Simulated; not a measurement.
# C12H8N6S2: results and run times by method

C12H8N6S2 (SMILES Sc1cnc(-c2cnc(-c3cnc(S)nc3)nc2)nc1) has 28 atoms, and is taken here as neutral and with spin multiplicity 1. A run at the CCSD(T)/def2-SVP level (328 basis functions) needed 1.7 min, on one NVIDIA H100 GPU and 2 threads of an AMD EPYC 7R13 (Zen 3), building on an earlier run. Every run below took under five minutes.

Neighbour distances include: C–S 1.76 to 1.77 Å, C–N 1.33 to 1.35 Å, C–C 1.41 to 1.47 Å, S–H 1.36 Å. Single points, run with an electronic-structure code. Settings: no search from other starts. Each one ran with one NVIDIA H100 GPU and 2 threads of an AMD EPYC 7R13 (Zen 3).

| Method | Basis | Energy (hartree) | Correlation energy (hartree) | HOMO–LUMO gap (eV) | Wall time | Notes |
| --- | --- | --- | --- | --- | --- | --- |
| PBE-D4 | def2-SVP (328 functions) | −1584.95405 | – | 2.48 | 22 s | started from an earlier run |
| r²SCAN-D4 | def2-TZVP (680 functions) | −1586.83295 | – | 2.76 | 14 s | density fitting; started from an earlier run |
| HF | 6-31G (204 functions) | −1580.33139 | – | 9.38 | 19 s |  |
| B3LYP-D4 | 6-31G (204 functions) | −1586.70972 | – | 3.81 | 21 s |  |
| PBE0-D4 | def2-SVP (328 functions) | −1585.02943 | – | 4.10 | 19 s | started from an earlier run |
| RPA@PBE | def2-SVP (328 functions) | −1583.98249 | −4.17271 | – | 21 s | 28 frozen orbitals; started from an earlier run |
| CCSD(T) | def2-SVP (328 functions) | −1582.92189 | −2.94263 | – | 1.7 min | 28 frozen orbitals; started from an earlier run |

No ratio to PBE-D4/def2-SVP is drawn for the higher levels, because of different settings or a start from an earlier run. A busy host probably lengthened several of these runs.

Another geometry was used too. Neighbour distances include: C–S 1.78 to 1.91 Å, C–N 1.20 to 1.50 Å, C–C 1.24 to 1.54 Å, S–H 1.40 to 1.50 Å. The geometry need not be a minimum. Single point, computed with an electronic-structure code. Settings: cc-pVDZ (328 functions); no search from other starts. PBE-QIDH (28 frozen orbitals) took 22 s on one NVIDIA H100 GPU and 2 threads of an AMD EPYC 7R13 (Zen 3). Result: energy −1585.02691 hartree.

A busy host probably lengthened the run of PBE-QIDH.

The CCSD(T)/def2-SVP run was launched with `dft run in.yaml --threads 2 --pin off --events-out ev --progress --plain --max-ram 32768MiB --backend cuda --devices 0, --max-vram 18GiB`.

Each time is the wall time of a single run on a host shared with other jobs, which makes it rough. Other jobs may have used the GPU too. The program was a development build of December 2026, and later builds may differ in speed. Results belong to these settings; their convergence is not shown here.
